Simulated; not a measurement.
# What MP2 and CCSD(T) cost for SnBr3F

SnBr3F has 5 atoms, and is taken here as neutral and with spin multiplicity 3, which need not be its ground state. A run at the CCSD(T)/def2-SVP level (136 basis functions) finished in 4.8 min, on 2 threads of an Arm Neoverse V2. Every run below took under five minutes.

Neighbour distances: Sn–Br 2.55 to 2.83 Å, Br–Br 2.92 Å, Sn–F 1.94 Å. Single points, run with an electronic-structure code. Settings: unrestricted; core potential. Each run used 2 threads of an Arm Neoverse V2.

| Method | Basis | Energy (hartree) | Correlation energy (hartree) | Wall time | Notes |
| --- | --- | --- | --- | --- | --- |
| MP2 | def2-TZVPP (225 functions) | −8031.53375 | −1.36540 | 56 s | 32 frozen orbitals |
| CCSD(T) | def2-SVP (136 functions) | −8030.07890 | −0.99823 | 4.8 min | 32 frozen orbitals |

No ratio is drawn from the two times, since the runs differ in settings.

The CCSD(T)/def2-SVP run was launched with `dft run input.yaml --threads 2 --pin off --max-ram 6090MiB --events-out events.jsonl --progress --plain --runs-dir runs`.

Each time is the wall time of a single run on a host shared with other jobs, which makes it rough. The times of the program are those of a development build of December 2026. Unless noted, its times include a search for a lower state from other starts. The results hold for the settings shown, and need not be converged.
